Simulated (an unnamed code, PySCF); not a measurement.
The cost of calculations on C3H10N2

C3H10N2 (SMILES CNCCN) has 15 atoms, and is taken here as neutral and with spin multiplicity 1. A run at the CCSD(T)/def2-TZVPP level (295 basis functions) finished in 15 min in the unnamed code, on 4 threads of an Arm Neoverse V2.

Neighbour distances: C–N 1.45 Å, C–C 1.52 Å, N–H 1.01 Å, C–H 1.09 to 1.11 Å. Single points, run with the unnamed code. Each one ran with 4 threads of an Arm Neoverse V2.

Method     Basis                       Energy (hartree)  Correlation energy (hartree)  HOMO–LUMO gap (eV)  Dipole (D)  Wall time  Notes
PBE-D4     def2-TZVPP (295 functions)  −229.62145        –                             5.40                1.73        2.6 s      also forces
r²SCAN-D4  def2-TZVPP (295 functions)  −229.77906        –                             6.40                1.77        4.9 s      also forces
PBE0-D4    def2-TZVPP (295 functions)  −229.65023        –                             7.64                –           2.8 s
ωB97M-V    def2-TZVPP (295 functions)  −229.79948        –                             11.45               1.88        13 s       also forces
ωB97X-V    def2-TZVPP (295 functions)  −229.84998        –                             11.96               –           8.0 s
B2PLYP     def2-TZVPP (295 functions)  −229.71195        –                             –                   –           7.0 s      5 frozen orbitals
MP2        def2-QZVPP (585 functions)  −229.42947        −1.02213                      –                   –           39 s       5 frozen orbitals
CCSD(T)    def2-TZVPP (295 functions)  −229.44183        −1.04577                      –                   –           15 min     5 frozen orbitals

On like hardware and at like settings, r²SCAN-D4/def2-TZVPP took about 1.9 times as long as PBE-D4/def2-TZVPP, and ωB97M-V/def2-TZVPP about 5.0 times. No ratio to PBE-D4/def2-TZVPP is drawn for the other higher levels, since the runs differ in settings.

Another geometry was used too. Neighbour distances: C–N 1.45 to 1.46 Å, C–C 1.53 Å, N–H 1.01 to 1.02 Å, C–H 1.09 to 1.10 Å. NMR calculations with field gradients, computed with PySCF 2.14.0 (with in-house routines). Settings: density fitting. Each one ran with 1 thread of an Arm Neoverse V1.

Method  Basis                     Mean C shielding (ppm)  Mean H shielding (ppm)  HOMO–LUMO gap (eV)  Notes
KT3     STO-3G (35 functions)     188.7                   31.84                   10.11               continuum solvent, acetonitrile
PBE0    pcSseg-1 (135 functions)  137.6                   29.68                   7.71

The CCSD(T)/def2-TZVPP run was launched with:
    dft run in.yaml --threads 4 --pin off --events-out ev --progress --plain --max-ram 10444MiB

Times are wall-clock times, each measured once on a shared host, where other jobs can slow it. The unnamed code was a development build of December 2026, and later builds may differ in speed. Unless noted, its times include a search for a lower state from other starts. Results belong to these settings; their convergence is not shown here.
